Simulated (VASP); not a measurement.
# What PBEsol and r²SCAN cost for IClF

The system is a crystal of composition IClF. A run at the r²SCAN level (6 atoms, 8×8×5 k mesh) needed 4.6 min in VASP, with 1 MPI rank on an Intel Xeon 6975P-C (Granite Rapids).

Starting cell: 6 atoms, space group P4/nmm, edges of 4.401, 4.401 and 7.750 Å, angles of 90°, 25.02 Å³ per atom. Relaxation of the atoms, run with VASP 6.6.1. Settings: plane waves to 520 eV with PAW (Cl, F, I); an 8×8×5 k mesh; no spin polarisation. PBEsol took 11 min with 2 MPI ranks on an Intel Xeon Platinum 8259CL (Cascade Lake). Result: no gap.

Another cell: 6 atoms, space group P4/nmm, edges of 4.345, 4.345 and 7.659 Å, angles of 90°, 24.10 Å³ per atom. Single point with forces and stress, computed with VASP 6.6.1. Settings: plane waves to 520 eV with PAW (Cl, F, I); an 8×8×5 k mesh; no spin polarisation. r²SCAN took 4.6 min with 1 MPI rank on an Intel Xeon 6975P-C (Granite Rapids). Result: no gap, pressure −4.8 GPa, largest force 0.467 eV/Å.

The time of r²SCAN includes a first step with PBE, which took 64 s.

Each step of the r²SCAN run was launched with `mpirun -np 1 vasp_std > vasp.out`.

Each time is the wall time of a single run on a host shared with other jobs, which makes it rough. Results belong to these settings; their convergence is not shown here.
